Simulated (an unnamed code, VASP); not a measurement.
The cost of calculations on Sc2C

The system is a crystal of composition Sc2C. A run at the r²SCANh level (3 atoms, 6×6×3 k mesh) finished in 91 min in VASP, with 1 MPI rank on an Intel Xeon Platinum 8375C (Ice Lake).

Cell: 3 atoms, space group P-3m1, edges of 3.333, 3.333 and 5.650 Å, angles of 90°, 90° and 120°, 18.12 Å³ per atom. Single points with forces, stress and fields on a grid, run with VASP 6.6.1. Settings: no spin polarisation.

Method      Basis                   k mesh  Gap (eV)  Pressure (GPa)  Largest force (eV/Å)  Wall time  Hardware
PBE-D3(BJ)  PAW (C, Sc_sv), 600 eV  6×6×4   none      −2.8            0.054                 28 s       1 MPI rank, Intel Xeon Platinum 8375C (Ice Lake)
r²SCAN      PAW (C, Sc_sv), 660 eV  6×6×4   none      0.3             0.129                 98 s       1 MPI rank, AMD EPYC (Zen 5)
r²SCANh     PAW (C, Sc_sv), 580 eV  6×6×3   none      0.1             0.141                 91 min     1 MPI rank, Intel Xeon Platinum 8375C (Ice Lake)

No ratio to PBE-D3(BJ) is drawn for r²SCAN or r²SCANh, since the runs differ in hardware or settings. The times of r²SCAN and r²SCANh include a first step with PBE, which took 23 s and 28 s.

The starting cell is the same as above. Relaxations of cell and atoms, run with the unnamed code. Settings: an 18×18×8 k mesh; no spin polarisation.

Method  Basis        Relaxed volume (Å³/atom)  Gap (eV)  Notes
PBE     PAW, 420 eV  18.08                     none      also fields on a grid
r²SCAN  PAW, 500 eV  18.05                     none

Each step of the r²SCANh run was launched with:
    mpirun -np 1 vasp_std > vasp.out

Times are wall-clock times, each measured once on a shared host, where other jobs can slow it. The results hold for the settings shown, and need not be converged.
